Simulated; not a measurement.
# CF2SSi at 2 levels of theory: results, times and hardware

CF2SSi (SMILES F[Si]#CSF) has 5 atoms, and is taken here as neutral and with spin multiplicity 1. A run at the r²SCAN-D4/def2-SVP level (78 basis functions) took 2.0 s, on 1 thread of an Arm Neoverse V1.

Neighbour distances: S–F 1.81 Å, Si–F 1.62 Å, C–S 1.55 Å, Si–C 1.80 Å. Single points, run with an electronic-structure code. Each run used 1 thread of an Arm Neoverse V1.
- r²SCAN-D4 (def2-SVP, 78 functions; no search from other starts): 2.0 s; energy −924.84960 hartree
- HF (STO-3G, 33 functions): 0.26 s; energy −912.07206 hartree

No ratio is drawn from the two times, since the runs differ in settings.

The r²SCAN-D4/def2-SVP run was launched with `dft run input.yaml --threads 1 --pin off --max-ram 2610MiB --events-out events.jsonl --progress --plain --runs-dir runs`.

Each time is the wall time of a single run on a host shared with other jobs, which makes it rough. The times of the program are those of a development build of December 2026. Unless noted, its times include a search for a lower state from other starts. The results hold for the settings shown, and need not be converged.
